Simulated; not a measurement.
# C9H18O2: results and run times by method

C9H18O2 (SMILES CCCCOC(=O)CCCC) has 29 atoms, and is taken here as neutral and with spin multiplicity 1. A run at the CCSD(T)/def2-TZVPP level (593 basis functions) needed 5.8 min, on one NVIDIA H100 GPU and 4 threads of an AMD EPYC 7R13 (Zen 3). Every run below took under ten minutes.

Neighbour distances: C–O 1.20 to 1.43 Å, C–C 1.50 to 1.53 Å, C–H 1.09 to 1.10 Å. Single points, run with an electronic-structure code. Settings: def2-TZVPP (593 functions). Hardware for each run: one NVIDIA H100 GPU and 4 threads of an AMD EPYC 7R13 (Zen 3).

| Method | Energy (hartree) | Correlation energy (hartree) | HOMO–LUMO gap (eV) | Dipole (D) | Wall time | Notes |
| --- | --- | --- | --- | --- | --- | --- |
| BLYP-D4 | −504.28508 | – | 5.40 | – | 4.1 s |  |
| revPBE-D4 | −504.37919 | – | 5.41 | – | 5.5 s |  |
| B97M-V | −504.43812 | – | 6.20 | – | 7.0 s |  |
| r²SCAN-D4 | −504.18070 | – | 5.99 | 2.00 | 7.0 s | also forces |
| BHLYP-D4 | −504.18990 | – | 10.84 | – | 4.8 s |  |
| HSE06-D4 | −503.86165 | – | 7.34 | – | 7.5 s |  |
| PBE0-D4 | −503.89217 | – | 8.14 | – | 4.6 s |  |
| B2PLYP | −504.02955 | – | – | – | 8.5 s | 11 frozen orbitals |
| RPA@PBE | −504.41955 | −3.29752 | – | – | 7.5 s | 11 frozen orbitals |
| CCSD(T) | −503.43096 | −2.19260 | – | – | 5.8 min | 11 frozen orbitals |

No ratio to BLYP-D4 is drawn for the higher levels, because of different settings or a GPU on a shared host. A busy host probably lengthened the run of B2PLYP.

The CCSD(T) run was launched with `dft run in.yaml --threads 4 --pin off --events-out ev --progress --plain --max-ram 41984MiB --backend cuda --devices 0, --max-vram 37GiB`.

Each time is the wall time of a single run on a shared host, where other jobs can slow it. Other jobs may have used the GPU too. The times of the program are those of a development build of December 2026. Unless noted, its times include a search for a lower state from other starts. Results belong to these settings; their convergence is not shown here.
